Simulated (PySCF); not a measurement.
# C7H16B2 at 2 levels of theory: results, times and hardware

C7H16B2 (SMILES CB(C)C1CBCCC1) has 25 atoms, and is taken here as neutral and with spin multiplicity 1. An NMR calculation at the PBE0/pcSseg-1 level (233 basis functions) took 47 s in PySCF, on 1 thread of an Arm Neoverse V2.

Neighbour distances: C–C 1.53 to 1.55 Å, B–C 1.56 to 1.58 Å, C–H 1.10 to 1.12 Å, B–H 1.22 Å. NMR calculations, computed with PySCF 2.14.0 (with in-house routines). Settings: pcSseg-1 (233 functions); density fitting. Hardware for each run: 1 thread of an Arm Neoverse V2.
- PBE0 (also field gradients): 47 s; mean C shielding 160.0 ppm, mean H shielding 29.74 ppm, HOMO–LUMO gap 6.67 eV
- mPW1PW91: 45 s; mean C shielding 159.4 ppm, mean H shielding 29.81 ppm, HOMO–LUMO gap 6.72 eV

No cost ratio is given, since the runs differ in settings.

Times are wall-clock times, each measured once on a shared host, where other jobs can slow it. Results belong to these settings; their convergence is not shown here.
